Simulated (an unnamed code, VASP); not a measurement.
# CrTe2: results and run times by method

The system is a crystal of composition CrTe2. A run at the B3LYP level (3 atoms, 4×4×3 k mesh) finished in 37 s in the unnamed code, on one NVIDIA H100 GPU and 2 threads of an AMD EPYC 7R13 (Zen 3).

Cell: 3 atoms, space group P-3m1, edges of 3.863, 3.863 and 6.200 Å, angles of 90°, 90° and 120°, 26.71 Å³ per atom. Single points with forces and stress, run with the unnamed code. Settings: spin-polarised.

| Method | Basis | k mesh | Gap (eV) | Pressure (GPa) | Largest force (eV/Å) | Net moment (μB) | Wall time | Hardware | Notes |
| --- | --- | --- | --- | --- | --- | --- | --- | --- | --- |
| PBE | PAW, 420 eV | 12×12×8 | none | −0.6 | 0.020 | 2.48 | 46 s | 1 thread, Intel Xeon at 2.8 GHz (Skylake/Cascade Lake) | also populations |
| PBEsol-D3(BJ) | PAW, 420 eV | 21×21×12 | none | −6.7 | 0.202 | 2.47 | 76 s | 1 thread, AMD EPYC 9R45 (Zen 5) | also populations |
| r²SCAN | PAW, 500 eV | 12×12×8 | none | 0.1 | 0.017 | 2.59 | 94 s | 1 thread, Intel Xeon at 2.8 GHz (Skylake/Cascade Lake) | also populations |
| B3LYP | PAW, 420 eV | 4×4×3 | none | 3.3 | 0.134 | 2.38 | 37 s | 1 × NVIDIA H100 + 2 threads, AMD EPYC 7R13 (Zen 3) |  |
| HSE06 | PAW, 420 eV | 4×4×3 | none | 0.1 | 0.013 | 2.49 | 5.8 min | 2 threads, Arm Neoverse V2 | also bands on a path |
| PBE0 | PAW, 420 eV | 4×4×3 | none | 0.0 | 0.034 | 2.38 | 39 s | 1 × NVIDIA H100 + 2 threads, AMD EPYC 7R13 (Zen 3) |  |

No ratio to PBE is drawn for the higher levels, since the runs differ in hardware or settings.

The cell is the same as above. Single points with forces, stress and populations, run with VASP 6.6.1. Settings: spin-polarised.

| Method | Basis | k mesh | Gap (eV) | Pressure (GPa) | Largest force (eV/Å) | Net moment (μB) | Hardware | Notes |
| --- | --- | --- | --- | --- | --- | --- | --- | --- |
| PBE | PAW (Cr_pv, Te), 500 eV | 3×3×2 | none | −0.1 | 0.067 | 2.56 | 1 MPI rank, AMD EPYC 7R13 (Zen 3) | also fields on a grid |
| r²SCAN | PAW (Cr_pv, Te), 550 eV | 6×6×4 | none | 0.2 | 0.021 | 2.71 | 1 MPI rank, Intel Xeon | also fields on a grid |
| r²SCANh | PAW (Cr_pv, Te), 440 eV | 4×4×3 | none | 0.3 | 0.009 | 2.47 | 1 MPI rank, AMD EPYC 7R43 (Zen 3) |  |

The starting cell is the same as above. Relaxations of cell and atoms, computed with the unnamed code. Further output: populations. Settings: spin-polarised. Each one ran with 1 thread of an Arm Neoverse V1.

| Method | Basis | k mesh | Relaxed volume (Å³/atom) | Gap (eV) | Net moment (μB) | Wall time | Notes |
| --- | --- | --- | --- | --- | --- | --- | --- |
| PBEsol-D3(BJ) | PAW, 420 eV | 18×18×10 | 22.57 | none | 2.35 | 16 min | also fields on a grid |
| r²SCAN | PAW, 500 eV | 12×12×8 | 26.86 | none | 2.59 | 12 min |  |

No cost ratio is given, since the runs differ in settings.

The r²SCAN (unnamed code, relaxation) run was launched with `dft run input.yaml --threads 1 --pin off --max-ram 2560MiB --backend cpu --events-out ev --progress --plain --runs-dir out`.

Each time is the wall time of a single run on a host shared with other jobs, which makes it rough. Other jobs may have used the GPU too. The unnamed code was a development build of December 2026, and later builds may differ in speed. With spin, its times can include a search for a lower state. The 3×3×2 and 4×4×3 meshes are coarse, and a denser one would cost more. Some runs may not have reached the lowest state. Results belong to these settings; their convergence is not shown here.
